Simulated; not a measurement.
# What HF and r²SCAN cost for CH5FGaSi

CH5FGaSi (SMILES [CH3][Ga]([F])[SiH2]) has 9 atoms, and is taken here as neutral and with spin multiplicity 2. A run at the r²SCAN-D4/def2-SVP level (103 basis functions) needed 1.6 s, on 2 threads of an Intel Xeon 6975P-C (Granite Rapids). Every run below took under ten seconds.

Neighbour distances include: Ga–Si 2.42 Å, Ga–F 1.80 Å, Ga–C 2.09 Å, Si–H 1.49 Å. Single points, run with an electronic-structure code. Settings: unrestricted. Hardware for each run: 2 threads of an Intel Xeon 6975P-C (Granite Rapids).
- r²SCAN-D4 (def2-SVP, 103 functions; no search from other starts): 1.6 s; energy −2354.75582 hartree
- HF (STO-3G, 42 functions): 3.3 s; energy −2324.89608 hartree

No ratio is drawn from the two times, since the runs differ in settings. ⟨S²⟩ of the unrestricted determinant reaches 1.64, against 0.75 for a pure spin state.

The r²SCAN-D4/def2-SVP run was launched with `dft run input.yaml --threads 2 --pin off --max-ram 4350MiB --events-out events.jsonl --progress --plain --runs-dir runs`.

Each time is the wall time of a single run on a shared host, where other jobs can slow it. The times of the program are those of a development build of December 2026. Unless noted, its times include a search for a lower state from other starts. The results hold for the settings shown, and need not be converged.
